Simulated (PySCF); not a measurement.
How long does PBE0 take for C6H8N2?

C6H8N2 (SMILES N#CCC1(CN)C=C1) has 16 atoms, and is taken here as neutral and with spin multiplicity 1. An NMR calculation at the PBE0/pcSseg-1 level (176 basis functions) needed 19 s in PySCF, on 1 thread of an Arm Neoverse V2. Every run below took under a minute.

Neighbour distances: C–N 1.14 to 1.46 Å, C–C 1.30 to 1.53 Å, N–H 1.01 to 1.02 Å, C–H 1.06 to 1.10 Å. NMR calculations, run with PySCF 2.14.0 (with in-house routines). Settings: density fitting. Hardware for each run: 1 thread of an Arm Neoverse V2.

Method     Basis                        Mean C shielding (ppm)  Mean H shielding (ppm)  HOMO–LUMO gap (eV)  Wall time  Notes
KT3        pcSseg-0 (88 functions)      109.8                   29.78                   3.97                8.4 s      continuum solvent, chloroform; also field gradients and a triplet excitation
CAM-B3LYP  aug-cc-pVDZ (256 functions)  117.3                   28.23                   8.73                50 s       also fields on a grid
PBE0       pcSseg-1 (176 functions)     104.0                   28.15                   6.61                19 s       also field gradients

No ratio to KT3/pcSseg-0 is drawn for CAM-B3LYP/aug-cc-pVDZ or PBE0/pcSseg-1, since the runs differ in settings.

Each time is the wall time of a single run on a host shared with other jobs, which makes it rough. The results hold for the settings shown, and need not be converged.
